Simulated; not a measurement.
# The cost of calculations on BAsH4

BAsH4 has 6 atoms, and is taken here with a charge of +1 and with spin multiplicity 2. A run at the CCSD(T)/def2-TZVPP level (135 basis functions) needed 38 s, on 2 threads of an Arm Neoverse V2. Every run below took under a minute.

Neighbour distances: B–As 1.98 Å, As–H 1.51 Å, B–H 1.19 Å. Single points, run with an electronic-structure code. Settings: unrestricted. Each one ran with 2 threads of an Arm Neoverse V2.

| Method | Basis | Energy (hartree) | Correlation energy (hartree) | Wall time | Notes |
| --- | --- | --- | --- | --- | --- |
| PBE-D4 | def2-TZVPP (135 functions) | −2262.35642 | – | 2.5 s |  |
| r²SCAN-D4 | def2-TZVPP (135 functions) | −2262.71492 | – | 4.1 s |  |
| B3LYP-D4 | def2-TZVPP (135 functions) | −2262.80065 | – | 2.4 s |  |
| PBE0-D4 | def2-TZVPP (135 functions) | −2262.43359 | – | 2.3 s |  |
| ωB97M-V | def2-TZVPP (135 functions) | −2262.58946 | – | 8.5 s |  |
| B2PLYP | def2-TZVPP (135 functions) | −2262.34048 | – | 3.1 s | 10 frozen orbitals |
| MP2 | def2-QZVPP (266 functions) | −2261.54852 | −0.62629 | 9.5 s | 10 frozen orbitals |
| CCSD(T) | def2-TZVPP (135 functions) | −2261.25810 | −0.38259 | 38 s | 10 frozen orbitals |

No ratio to PBE-D4/def2-TZVPP is drawn for the higher levels, because of different settings or searches for a lower state.

The CCSD(T)/def2-TZVPP run was launched with `dft run in.yaml --threads 2 --pin off --events-out ev --progress --plain --max-ram 4352MiB`.

Each time is the wall time of a single run on a shared host, where other jobs can slow it. The program was a development build of December 2026, and later builds may differ in speed. Unless noted, its times include a search for a lower state from other starts. Results belong to these settings; their convergence is not shown here.
